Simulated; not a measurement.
# What r²SCAN and B3LYP cost for CBr2Cl2

CBr2Cl2 (SMILES ClC(Cl)(Br)Br) has 5 atoms, and is taken here as neutral and with spin multiplicity 3, which need not be its ground state. A run at the B3LYP-D4/def2-TZVP level (201 basis functions) finished in 2.7 min, on 2 threads of an Intel Xeon at 2.5 GHz (Skylake/Cascade Lake). Every run below took under five minutes.

Neighbour distances: C–Br 1.96 Å, C–Cl 1.77 Å. Single point with forces, run with an electronic-structure code. Settings: def2-TZVP (201 functions); unrestricted. B3LYP-D4 took 2.7 min on 2 threads of an Intel Xeon at 2.5 GHz (Skylake/Cascade Lake). Result: energy −6106.77349 hartree, dipole 0.55 D.

Another geometry was used too. Neighbour distances: C–Br 1.95 Å, C–Cl 1.77 Å. Single point, computed with an electronic-structure code. Settings: def2-SVP (114 functions); unrestricted; no search from other starts. r²SCAN-D4 took 5.1 s on 2 threads of an Arm Neoverse V2. Result: energy −6105.60109 hartree.

The B3LYP-D4/def2-TZVP run was launched with `dft run input.yaml --threads 2 --pin off --max-ram 6144MiB --backend cpu --events-out ev --progress --plain --runs-dir out`.

Times are wall-clock times, each measured once on a host shared with other jobs, which makes it rough. The times of the program are those of a development build of December 2026. Unless noted, its times include a search for a lower state from other starts. Results belong to these settings; their convergence is not shown here.
